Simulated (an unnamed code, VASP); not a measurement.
# The cost of calculations on La15YO23

The system is a supercell of composition La15YO23 with a charge of +2 per cell. A run at the HSE06 level (39 atoms, 1×1×1 shifted k mesh) finished in 3.2 min in the unnamed code, on 8 threads of an Intel Xeon at 2.5 GHz (Skylake/Cascade Lake).

Cell: 39 atoms, edges of 7.881, 7.881 and 12.376 Å, angles of 90°, 90° and 120°, 17.07 Å³ per atom. Single points with forces, run with the unnamed code. Settings: no spin polarisation. Hardware for each run: 8 threads of an Intel Xeon at 2.5 GHz (Skylake/Cascade Lake).

| Method | Basis | k mesh | Gap (eV) | Largest force (eV/Å) | Wall time |
| --- | --- | --- | --- | --- | --- |
| LDA | PAW (an earlier set), 420 eV | 1×1×1 shifted | 3.56 | 0.251 | 14 s |
| PBE | PAW (an earlier set), 420 eV | 2×2×2 shifted | 3.53 | 0.175 | 31 s |
| r²SCAN | PAW (an earlier set), 500 eV | 1×1×1 shifted | 4.04 | 0.051 | 21 s |
| HSE06 | PAW (an earlier set), 420 eV | 1×1×1 shifted | 5.09 | 0.197 | 3.2 min |

At the same numerical settings on the same kind of machine, HSE06 took about 14 times as long as LDA. No ratio to LDA is drawn for r²SCAN, since the runs differ in settings. The gap is 1.53 eV wider with HSE06 than with LDA.

Cell: 39 atoms, edges of 7.881, 7.881 and 12.376 Å, angles of 90°, 90° and 120°, 17.07 Å³ per atom. Its atoms' positions may differ from those above. Single points with forces and stress, computed with VASP 6.6.1. Settings: plane waves to 520 eV with PAW (La, O, Y_sv); a 1×1×1 k mesh; no spin polarisation.

| Method | Largest force (eV/Å) | Hardware | Notes |
| --- | --- | --- | --- |
| PBE | 0.033 | 1 MPI rank, Intel Xeon (Emerald Rapids) |  |
| PBE0 | 0.229 | 1 × NVIDIA H100 + 1 MPI rank, AMD EPYC 7R13 (Zen 3) | PRECFOCK = Fast |

The HSE06 run was launched with `dft run input.yaml --threads 8 --pin off --max-ram 19783MiB --backend cpu --events-out ev --progress --plain --runs-dir out`.

Times are wall-clock times, each measured once on a host shared with other jobs, which makes it rough. The times of the unnamed code are those of a development build of December 2026. Gaps lie between the cell's highest filled and lowest empty level on the k mesh. The 1×1×1 mesh is coarse, and a denser one would cost more. The results hold for the settings shown, and need not be converged.
